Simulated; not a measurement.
# What HF and r²SCAN cost for GaSiPHF

GaSiPHF has 5 atoms, and is taken here as neutral and with spin multiplicity 1. A run at the r²SCAN-D4/def2-SVP level (87 basis functions) finished in 1.7 s, on 2 threads of an Intel Xeon Platinum 8259CL (Cascade Lake).

Neighbour distances: Ga–P 2.38 Å, Ga–F 1.81 Å, Si–P 2.15 Å, Si–H 1.49 Å. Single points, computed with an electronic-structure code. Each run used 2 threads of an Intel Xeon Platinum 8259CL (Cascade Lake).

| Method | Basis | Energy (hartree) | HOMO–LUMO gap (eV) | Wall time | Notes |
| --- | --- | --- | --- | --- | --- |
| r²SCAN-D4 | def2-SVP (87 functions) | −2655.49828 | 0.90 | 1.7 s | no search from other starts |
| HF | STO-3G (42 functions) | −2621.87412 | – | 0.99 s |  |

No ratio is drawn from the two times, since the runs differ in settings.

The r²SCAN-D4/def2-SVP run was launched with `dft run input.yaml --threads 2 --pin off --max-ram 4350MiB --events-out events.jsonl --progress --plain --runs-dir runs`.

Each time is the wall time of a single run on a host shared with other jobs, which makes it rough. The times of the program are those of a development build of December 2026. Unless noted, its times include a search for a lower state from other starts. Results belong to these settings; their convergence is not shown here.
